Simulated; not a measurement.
# How long does CCSD(T) take for C4H5N?

C4H5N (SMILES C=CN1C=C1) has 10 atoms, and is taken here as neutral and with spin multiplicity 1. A run at the CCSD(T)/def2-TZVPP level (225 basis functions) took 3.0 min, on 2 threads of an Arm Neoverse V1. Every run below took under five minutes.

Neighbour distances: C–N 1.41 to 1.49 Å, C–C 1.27 to 1.33 Å, C–H 1.07 to 1.09 Å. Single points, computed with an electronic-structure code. Each run used 2 threads of an Arm Neoverse V1.

| Method | Basis | Energy (hartree) | Correlation energy (hartree) | HOMO–LUMO gap (eV) | Dipole (D) | Wall time | Notes |
| --- | --- | --- | --- | --- | --- | --- | --- |
| LDA | def2-TZVPP (225 functions) | −208.20858 | – | 3.21 | – | 1.8 s |  |
| BLYP-D4 | def2-TZVPP (225 functions) | −210.03381 | – | 3.31 | – | 3.0 s |  |
| B97M-V | def2-TZVPP (225 functions) | −210.09261 | – | 3.91 | – | 14 s |  |
| r²SCAN-D4 | def2-TZVPP (225 functions) | −209.97065 | – | 3.75 | 1.67 | 7.5 s | also forces |
| HSE06-D4 | def2-TZVPP (225 functions) | −209.83452 | – | 4.82 | – | 4.3 s |  |
| LC-ωPBE | def2-TZVPP (225 functions) | −209.94425 | – | 10.68 | – | 3.8 s |  |
| PBE0-D4 | def2-TZVPP (225 functions) | −209.84679 | – | 5.61 | – | 4.0 s |  |
| B2PLYP | def2-TZVPP (225 functions) | −209.91223 | – | – | – | 9.0 s | 5 frozen orbitals |
| MP2 | def2-QZVPP (435 functions) | −209.63838 | −0.89373 | – | – | 39 s | 5 frozen orbitals |
| RPA@PBE | def2-TZVPP (225 functions) | −210.03146 | −1.34415 | – | – | 7.5 s | 5 frozen orbitals |
| CCSD(T) | def2-TZVPP (225 functions) | −209.64415 | −0.90901 | – | – | 3.0 min | 5 frozen orbitals |

At the same numerical settings on the same kind of machine, B2PLYP/def2-TZVPP took about 5.0 times as long as LDA/def2-TZVPP, RPA@PBE/def2-TZVPP about 4.2 times and CCSD(T)/def2-TZVPP about 100 times. No ratio to LDA/def2-TZVPP is drawn for r²SCAN-D4/def2-TZVPP or MP2/def2-QZVPP, since the runs differ in settings.

The CCSD(T)/def2-TZVPP run was launched with `dft run in.yaml --threads 2 --pin off --events-out ev --progress --plain --max-ram 4352MiB`.

Each time is the wall time of a single run on a shared host, where other jobs can slow it. The times of the program are those of a development build of December 2026. Unless noted, its times include a search for a lower state from other starts. Results belong to these settings; their convergence is not shown here.
